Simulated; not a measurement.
How long does CCSD(T) take for CH5AlBeSn?

CH5AlBeSn has 9 atoms, and is taken here as neutral and with spin multiplicity 1. A run at the CCSD(T)/def2-SVP level (92 basis functions) took 26 s, on 1 thread of an Intel Xeon at 2.5 GHz (Skylake/Cascade Lake). Every run below took under a minute.

Neighbour distances include: Al–Sn 2.51 Å, Sn–C 2.40 Å, Al–C 2.12 Å, Be–Al 2.38 Å. Single points, run with an electronic-structure code. Settings: core potential. Hardware for each run: 1 thread of an Intel Xeon at 2.5 GHz (Skylake/Cascade Lake).

Method   Basis                       Energy (hartree)  Correlation energy (hartree)  Wall time  Notes
MP2      def2-TZVPP (212 functions)  −511.32316        −0.67212                      26 s       10 frozen orbitals
CCSD(T)  def2-SVP (92 functions)     −510.92054        −0.42561                      26 s       10 frozen orbitals

No ratio is drawn from the two times, since the runs differ in settings.

The CCSD(T)/def2-SVP run was launched with:
    dft run input.yaml --threads 1 --pin off --max-ram 2610MiB --events-out events.jsonl --progress --plain --runs-dir runs

Times are wall-clock times, each measured once on a shared host, where other jobs can slow it. The program was a development build of December 2026, and later builds may differ in speed. Unless noted, its times include a search for a lower state from other starts. Results belong to these settings; their convergence is not shown here.
